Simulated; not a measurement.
# C3H7ClO: results and run times by method

C3H7ClO (SMILES COC(C)Cl) has 12 atoms, and is taken here as neutral and with spin multiplicity 1. A run at the CCSD(T)/def2-TZVPP level (264 basis functions) took 3.9 min, on 4 threads of an Arm Neoverse V1. Every run below took under five minutes.

Neighbour distances: C–Cl 1.84 Å, C–O 1.37 to 1.41 Å, C–C 1.50 Å, C–H 1.09 to 1.10 Å. Single points, computed with an electronic-structure code. Each run used 4 threads of an Arm Neoverse V1.

| Method | Basis | Energy (hartree) | Correlation energy (hartree) | HOMO–LUMO gap (eV) | Dipole (D) | Wall time | Notes |
| --- | --- | --- | --- | --- | --- | --- | --- |
| LDA | def2-TZVPP (264 functions) | −650.89886 | – | 6.29 | – | 1.4 s |  |
| BLYP-D4 | def2-TZVPP (264 functions) | −653.97646 | – | 6.37 | – | 2.2 s |  |
| B97M-V | def2-TZVPP (264 functions) | −653.90247 | – | 7.17 | – | 9.5 s |  |
| r²SCAN-D4 | def2-TZVPP (264 functions) | −653.90311 | – | 7.03 | 2.03 | 5.5 s | also forces |
| HSE06-D4 | def2-TZVPP (264 functions) | −653.65299 | – | 8.19 | – | 5.5 s |  |
| PBE0-D4 | def2-TZVPP (264 functions) | −653.67195 | – | 8.98 | – | 4.4 s |  |
| r²SCANh-D4 | def2-TZVPP (264 functions) | −653.89261 | – | 7.99 | – | 8.0 s |  |
| B2PLYP | def2-TZVPP (264 functions) | −653.74922 | – | – | – | 7.5 s | 9 frozen orbitals |
| MP2 | def2-QZVPP (508 functions) | −653.16953 | −1.02392 | – | – | 41 s | 9 frozen orbitals |
| RPA@PBE | def2-TZVPP (264 functions) | −653.62454 | −1.55760 | – | – | 6.0 s | 9 frozen orbitals |
| CCSD(T) | def2-TZVPP (264 functions) | −653.16432 | −1.04064 | – | – | 3.9 min | 9 frozen orbitals |

At the same numerical settings on the same kind of machine, B2PLYP/def2-TZVPP took about 5.6 times as long as LDA/def2-TZVPP, RPA@PBE/def2-TZVPP about 4.5 times and CCSD(T)/def2-TZVPP about 170 times. No ratio to LDA/def2-TZVPP is drawn for r²SCAN-D4/def2-TZVPP or MP2/def2-QZVPP, since the runs differ in settings.

The CCSD(T)/def2-TZVPP run was launched with `dft run in.yaml --threads 4 --pin off --events-out ev --progress --plain --max-ram 10444MiB`.

Times are wall-clock times, each measured once on a shared host, where other jobs can slow it. The program was a development build of December 2026, and later builds may differ in speed. Unless noted, its times include a search for a lower state from other starts. The results hold for the settings shown, and need not be converged.
